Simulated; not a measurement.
How long does r²SCAN take for GeSbTe3?

The system is a crystal of composition GeSbTe3. A relaxation of cell and atoms at the r²SCAN level (5 atoms, 12×12×12 k mesh) took 17 min, on 1 thread of an Intel Xeon 6975P-C (Granite Rapids).

Starting cell: 5 atoms, space group R3m, edges of 10.166 Å, angles of 23.9°, 30.26 Å³ per atom. Relaxations of cell and atoms, computed with an electronic-structure code. Settings: a 12×12×12 k mesh; no spin polarisation.

Method  Basis        Relaxed volume (Å³/atom)  Gap (eV)  Wall time  Hardware
LDA     PAW, 420 eV  28.17                     none      17 min     1 thread, Intel Xeon at 2.7 GHz
PBEsol  PAW, 420 eV  28.85                     none      19 min     1 thread, Intel Xeon at 2.7 GHz
r²SCAN  PAW, 500 eV  31.08                     none      17 min     1 thread, Intel Xeon 6975P-C (Granite Rapids)

No ratio to LDA is drawn for r²SCAN, since the runs differ in hardware and settings.

The r²SCAN run was launched with:
    dft run input.yaml --threads 1 --pin off --max-ram 2560MiB --backend cpu --events-out ev --progress --plain --runs-dir out

Each time is the wall time of a single run on a shared host, where other jobs can slow it. The times of the program are those of a development build of December 2026. The results hold for the settings shown, and need not be converged.
